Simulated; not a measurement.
# What revPBE and ωB97X-V cost for CH4AlOS

CH4AlOS has 8 atoms, and is taken here with a charge of −1 and with spin multiplicity 1. A run at the ωB97X-V/def2-SVPD level (126 basis functions) finished in 5.5 s, on 4 threads of an Arm Neoverse V1. Every run below took under ten seconds.

Neighbour distances include: Al–S 2.21 Å, Al–O 1.68 Å, C–O 1.40 Å, S–H 1.34 Å. Single point with forces, run with an electronic-structure code. Settings: def2-TZVPP (202 functions); no search from other starts. revPBE took 8.5 s on 4 threads of an Arm Neoverse V1. Result: energy −756.34527 hartree.

Another geometry was used too. Neighbour distances include: Al–S 2.29 Å, Al–O 1.77 Å, C–O 1.47 Å, S–H 1.17 Å. The geometry need not be a minimum. Single point with forces, computed with an electronic-structure code. Settings: def2-SVPD (126 functions). ωB97X-V took 5.5 s on 4 threads of an Arm Neoverse V1. Result: energy −755.98845 hartree.

The ωB97X-V/def2-SVPD run was launched with `dft run in.yaml --threads 4 --pin off --events-out ev --progress --plain --max-ram 10444MiB`.

Each time is the wall time of a single run on a host shared with other jobs, which makes it rough. The program was a development build of December 2026, and later builds may differ in speed. Unless noted, its times include a search for a lower state from other starts. The results hold for the settings shown, and need not be converged.
